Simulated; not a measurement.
# The cost of calculations on GaHO2

GaHO2 has 4 atoms, and is taken here as neutral and with spin multiplicity 1. A run at the CCSDT(Q)/cc-pVDZ level (60 basis functions) finished in 2.1 min, on 1 thread of an Intel Xeon at 2.5 GHz.

Neighbour distances: Ga–O 1.64 to 1.75 Å, O–H 0.96 Å. Single points, computed with an electronic-structure code. Settings: cc-pVDZ (60 functions). Each one ran with 1 thread of an Intel Xeon at 2.5 GHz.

| Method | Energy (hartree) | Correlation energy (hartree) | HOMO–LUMO gap (eV) | Dipole (D) | Wall time | Notes |
| --- | --- | --- | --- | --- | --- | --- |
| BLYP | −2075.92372 | – | – | – | 3.6 s |  |
| PBE | −2075.42425 | – | 3.39 | – | 3.8 s |  |
| B97M-V | −2075.44631 | – | – | – | 10 s |  |
| r²SCAN | −2075.78159 | – | – | 4.07 | 6.0 s | also forces |
| HF | −2073.49458 | – | – | 4.98 | 18 s | unrestricted; also forces |
| B3LYP | −2075.91012 | – | – | – | 4.2 s |  |
| PBE0 | −2075.44763 | – | 5.75 | 4.21 | 5.5 s | also forces |
| ωB97M-V | −2075.71661 | – | 10.10 | 4.28 | 18 s | also forces |
| B2PLYP | −2075.33018 | – | – | – | 8.6 s | 16 frozen orbitals |
| MP2 | −2073.98411 | −0.48954 | – | – | 3.1 s | no frozen orbitals |
| RPA@PBE | −2074.11661 | −0.67413 | – | – | 7.5 s | 16 frozen orbitals |
| CCSD(T) | −2073.98544 | −0.49087 | – | – | 23 s | 11 frozen orbitals; also forces |
| BCCD(T) | −2073.96541 | −0.47085 | – | – | 8.1 s | 16 frozen orbitals |
| CCSDT(Q) | −2073.96857 | −0.47399 | – | – | 2.1 min | 16 frozen orbitals |

No ratio to PBE is drawn for the higher levels, because of different settings or possibly different loads on the hosts. A busy host probably lengthened several of these runs.

The CCSDT(Q) run was launched with `dft run in.yaml --threads 1 --pin off --events-out ev --progress --plain --max-ram 2393MiB`.

Each time is the wall time of a single run on a host shared with other jobs, which makes it rough. The times of the program are those of a development build of December 2026. Unless noted, its times include a search for a lower state from other starts. The results hold for the settings shown, and need not be converged.
